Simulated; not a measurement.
# The cost of calculations on CH4BrF3GeSi

CH4BrF3GeSi (SMILES F[C](F)(F)[GeH]([SiH3])[Br]) has 11 atoms, and is taken here as neutral and with spin multiplicity 1. A run at the CCSD(T)/def2-SVP level (158 basis functions) took 3.3 min, on 2 threads of an Intel Xeon at 2.5 GHz (Skylake/Cascade Lake).

Neighbour distances include: Ge–Br 2.31 Å, Ge–Si 2.38 Å, Ge–C 2.00 Å, C–F 1.33 to 1.34 Å. Single points, computed with an electronic-structure code. Each one ran with 2 threads of an Intel Xeon at 2.5 GHz (Skylake/Cascade Lake).
- MP2 (def2-TZVPP, 318 functions; 27 frozen orbitals): 45 s; energy −5276.98950 hartree, correlation energy −1.55172 hartree
- CCSD(T) (def2-SVP, 158 functions; 27 frozen orbitals): 3.3 min; energy −5275.63027 hartree, correlation energy −1.29826 hartree

No ratio is drawn from the two times, since the runs differ in settings.

Another geometry was used too. Neighbour distances include: Ge–Br 2.30 Å, Ge–Si 2.40 Å, Ge–C 2.03 Å, C–F 1.34 to 1.35 Å. Single point, run with an electronic-structure code. Settings: def2-SVP (158 functions); no search from other starts. r²SCAN-D4 took 9.7 s on 2 threads of an Intel Xeon at 2.5 GHz (Skylake/Cascade Lake). Result: energy −5279.62694 hartree, HOMO–LUMO gap 5.50 eV.

The CCSD(T)/def2-SVP run was launched with `dft run input.yaml --threads 2 --pin off --max-ram 5220MiB --events-out events.jsonl --progress --plain --runs-dir runs`.

Each time is the wall time of a single run on a shared host, where other jobs can slow it. The times of the program are those of a development build of December 2026. Unless noted, its times include a search for a lower state from other starts. Results belong to these settings; their convergence is not shown here.
